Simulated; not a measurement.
MgGa11O17: results and run times by method

The system is a supercell of composition MgGa11O17. A run at the HSE06 level (29 atoms, 1×1×1 shifted k mesh) needed 96 s, on 8 threads of an Arm Neoverse V1, building on an earlier run. Every run below took under five minutes.

Cell: 29 atoms, edges of 9.250, 5.877 and 6.416 Å, angles of 103.3°, 103.9° and 90°, 11.34 Å³ per atom. Single points with forces, run with an electronic-structure code. Settings: a 1×1×1 shifted k mesh; spin-polarised; total moment held. Each one ran with 8 threads of an Arm Neoverse V1.

Method  Basis                         Gap (eV)  Largest force (eV/Å)  Net moment (μB)  Wall time  Notes
PBE     PAW (an earlier set), 550 eV  0.83      0.022                 1.00             7.5 s
r²SCAN  PAW (an earlier set), 500 eV  1.32      0.395                 1.00             12 s
HSE06   PAW (an earlier set), 420 eV  1.98      0.565                 1.00             96 s       started from an earlier run; also populations, field gradients and analysis of states

No ratio to PBE is drawn for r²SCAN or HSE06, since the runs differ in settings. At one k point in this cell, the results of HSE06 may be off.

The HSE06 run was launched with:
    dft run input.yaml --threads 8 --pin off --max-ram 19783MiB --backend cpu --events-out ev --progress --plain --runs-dir out

Times are wall-clock times, each measured once on a host shared with other jobs, which makes it rough. The times of the program are those of a development build of December 2026. With spin, its times can include a search for a lower state. Gaps lie between the cell's highest filled and lowest empty level on the k mesh. The 1×1×1 mesh is coarse, and a denser one would cost more. Results belong to these settings; their convergence is not shown here.
